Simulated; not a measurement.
The cost of calculations on Rb2Cl3

Rb2Cl3 has 5 atoms, and is taken here with a charge of −1 and with spin multiplicity 1. A run at the CCSD(T)/def2-TZVPPD level (233 basis functions) took 6.6 min, on 4 threads of an Intel Xeon at 2.5 GHz, building on an earlier run. Every run below took under ten minutes.

Neighbour distances: Rb–Cl 2.99 to 3.10 Å. Single points, run with an electronic-structure code. Settings: no search from other starts. Each one ran with 4 threads of an Intel Xeon at 2.5 GHz.

Method        Basis                        Energy (hartree)  Correlation energy (hartree)  HOMO–LUMO gap (eV)  Wall time  Notes
PBE-D4        def2-TZVPD (204 functions)   −1428.59618       –                             3.30                16 s       core potential; started from an earlier run; also forces
r²SCAN-D4     def2-TZVPD (204 functions)   −1429.10667       –                             4.07                19 s       core potential; started from an earlier run
HF            STO-3G (71 functions)        −7179.32136       –                             13.16               3.1 s
CAM-B3LYP-D4  def2-TZVPD (204 functions)   −1429.17662       –                             6.67                22 s       core potential; started from an earlier run
PBE0-D4       def2-TZVPD (204 functions)   −1428.70952       –                             5.00                19 s       core potential; started from an earlier run
r²SCANh-D4    def2-TZVPD (204 functions)   −1429.09201       –                             4.63                29 s       core potential; started from an earlier run
PBE-QIDH      def2-TZVPD (204 functions)   −1428.32794       –                             –                   26 s       15 frozen orbitals; core potential; started from an earlier run
MP2           def2-TZVPD (204 functions)   −1427.20385       −0.73642                      –                   15 s       15 frozen orbitals; core potential; started from an earlier run
CCSD(T)       def2-TZVPPD (233 functions)  −1427.36495       −0.89695                      –                   6.6 min    15 frozen orbitals; core potential; started from an earlier run

No ratio to PBE-D4/def2-TZVPD is drawn for the higher levels, since the runs differ in settings.

The CCSD(T)/def2-TZVPPD run was launched with:
    dft run in.yaml --threads 4 --pin off --events-out ev --progress --plain --max-ram 4787MiB

Each time is the wall time of a single run on a shared host, where other jobs can slow it. The times of the program are those of a development build of December 2026. Results belong to these settings; their convergence is not shown here.
